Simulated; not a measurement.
# Rb2MgTe2: results and run times by method

The system is a crystal of composition Rb2MgTe2. A run at the r²SCAN level (5 atoms, 6×6×4 k mesh) finished in 11 s, on 1 thread of an AMD EPYC 9R45 (Zen 5). Every run below took under a minute.

Cell: 5 atoms, space group P-4m2, edges of 4.903, 4.903 and 8.188 Å, angles of 90°, 39.36 Å³ per atom. Single points with forces and stress, computed with an electronic-structure code. Settings: a 6×6×4 k mesh; no spin polarisation. Hardware for each run: 1 thread of an AMD EPYC 9R45 (Zen 5).
- PBE (plane waves to 420 eV with PAW; also bands on a path, DOS, Bader charges, populations and fields on a grid): 55 s; gap 1.27 eV, pressure 0.0 GPa, largest force 0.001 eV/Å
- r²SCAN (plane waves to 500 eV with PAW): 11 s; gap 1.79 eV, pressure −0.4 GPa, largest force 0.047 eV/Å

No ratio is drawn from the two times, since the runs differ in settings.

The r²SCAN run was launched with `dft run input.yaml --threads 1 --pin off --max-ram 2560MiB --backend cpu --events-out ev --progress --plain --runs-dir out`.

Each time is the wall time of a single run on a shared host, where other jobs can slow it. The times of the program are those of a development build of December 2026. Gaps are read on the k mesh, which can miss the band edges. The results hold for the settings shown, and need not be converged.
